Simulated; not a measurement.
C4H4BN3: results and run times by method

C4H4BN3 (SMILES Bc1c[nH]c(C#N)n1) has 12 atoms, and is taken here as neutral and with spin multiplicity 1. A run at the r²SCAN-D4/def2-SVP level (132 basis functions) took 3.0 s, on 2 threads of an Intel Xeon at 2.7 GHz.

Neighbour distances include: C–N 1.15 to 1.38 Å, C–C 1.39 to 1.41 Å, B–C 1.53 Å, N–H 1.01 Å. Single points, run with an electronic-structure code. Each one ran with 2 threads of an Intel Xeon at 2.7 GHz.

Method     Basis                     Energy (hartree)  HOMO–LUMO gap (eV)  Wall time  Notes
r²SCAN-D4  def2-SVP (132 functions)  −343.44488        4.30                3.0 s      no search from other starts
HF         STO-3G (44 functions)     −337.49080        –                   0.55 s

No ratio is drawn from the two times, since the runs differ in settings.

The r²SCAN-D4/def2-SVP run was launched with:
    dft run input.yaml --threads 2 --pin off --max-ram 5220MiB --events-out events.jsonl --progress --plain --runs-dir runs

Times are wall-clock times, each measured once on a host shared with other jobs, which makes it rough. The program was a development build of December 2026, and later builds may differ in speed. Unless noted, its times include a search for a lower state from other starts. The results hold for the settings shown, and need not be converged.
